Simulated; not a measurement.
# C6H7GeN at 2 levels of theory: results, times and hardware

C6H7GeN (SMILES C#Cc1c[nH][c]([GeH3])c1) has 15 atoms, and is taken here as neutral and with spin multiplicity 1. A run at the r²SCAN-D4/def2-SVP level (165 basis functions) needed 7.5 s, on 2 threads of an Intel Xeon at 2.5 GHz (Skylake/Cascade Lake).

Neighbour distances include: Ge–C 1.93 Å, C–N 1.35 to 1.37 Å, C–C 1.20 to 1.41 Å, Ge–H 1.49 to 1.50 Å. Single points, run with an electronic-structure code. Each one ran with 2 threads of an Intel Xeon at 2.5 GHz (Skylake/Cascade Lake).

| Method | Basis | Energy (hartree) | HOMO–LUMO gap (eV) | Wall time | Notes |
| --- | --- | --- | --- | --- | --- |
| r²SCAN-D4 | def2-SVP (165 functions) | −2363.87619 | 4.84 | 7.5 s | no search from other starts |
| HF | STO-3G (60 functions) | −2333.90955 | – | 2.2 s |  |

No cost ratio is given, since the runs differ in settings.

The r²SCAN-D4/def2-SVP run was launched with `dft run input.yaml --threads 2 --pin off --max-ram 5220MiB --events-out events.jsonl --progress --plain --runs-dir runs`.

Each time is the wall time of a single run on a host shared with other jobs, which makes it rough. The program was a development build of December 2026, and later builds may differ in speed. Unless noted, its times include a search for a lower state from other starts. The results hold for the settings shown, and need not be converged.
